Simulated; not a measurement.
# How long does r²SCAN take for AlSiH2OCl?

AlSiH2OCl (SMILES [AlH2][O][Si]Cl) has 6 atoms, and is taken here as neutral and with spin multiplicity 1. A run at the r²SCAN-D4/def2-SVP level (78 basis functions) took 3.6 s, on 1 thread of an Arm Neoverse N1. Every run below took under ten seconds.

Neighbour distances: Si–Cl 2.05 Å, Si–O 1.62 Å, Al–O 1.67 Å, Al–H 1.53 Å. Single points, run with an electronic-structure code. Each run used 1 thread of an Arm Neoverse N1.

| Method | Basis | Energy (hartree) | HOMO–LUMO gap (eV) | Wall time | Notes |
| --- | --- | --- | --- | --- | --- |
| r²SCAN-D4 | def2-SVP (78 functions) | −1068.15621 | 3.75 | 3.6 s | no search from other starts |
| HF | STO-3G (34 functions) | −1054.31080 | – | 0.32 s |  |

No cost ratio is given, since the runs differ in settings.

The r²SCAN-D4/def2-SVP run was launched with `dft run input.yaml --threads 1 --pin off --max-ram 2610MiB --events-out events.jsonl --progress --plain --runs-dir runs`.

Each time is the wall time of a single run on a shared host, where other jobs can slow it. The program was a development build of December 2026, and later builds may differ in speed. Unless noted, its times include a search for a lower state from other starts. Results belong to these settings; their convergence is not shown here.
